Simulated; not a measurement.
How long does RPA@PBE take for C4H9F3OTi?

C4H9F3OTi has 18 atoms, and is taken here as neutral and with spin multiplicity 1. A run at the RPA@PBE/def2-TZVP level (347 basis functions) finished in 24 s, on 4 threads of an Arm Neoverse V1, building on an earlier run. Every run below took under a minute.

Neighbour distances include: Ti–F 1.75 Å, Ti–O 1.75 Å, C–O 1.44 Å, C–C 1.53 Å. Single points, computed with an electronic-structure code. Settings: def2-TZVP (347 functions); no search from other starts; started from an earlier run. Each one ran with 4 threads of an Arm Neoverse V1.

Method     Energy (hartree)  Correlation energy (hartree)  HOMO–LUMO gap (eV)  Dipole (D)  Wall time  Notes
PBE-D4     −1381.81840       –                             4.59                –           7.0 s
r²SCAN-D4  −1382.32457       –                             4.94                3.72        16 s       also forces
PBE0-D4    −1381.83430       –                             7.02                –           13 s
ωB97X-V    −1382.29113       –                             11.76               –           28 s
PBE-QIDH   −1381.61741       –                             –                   –           23 s       13 frozen orbitals
MP2        −1380.85322       −2.06044                      –                   –           16 s       13 frozen orbitals
RPA@PBE    −1381.82281       −3.20172                      –                   –           24 s       13 frozen orbitals

No ratio to PBE-D4 is drawn for the higher levels, because of different settings or a start from an earlier run.

The RPA@PBE run was launched with:
    dft run in.yaml --threads 4 --pin off --events-out ev --progress --plain --max-ram 4787MiB

Times are wall-clock times, each measured once on a shared host, where other jobs can slow it. The program was a development build of December 2026, and later builds may differ in speed. The results hold for the settings shown, and need not be converged.
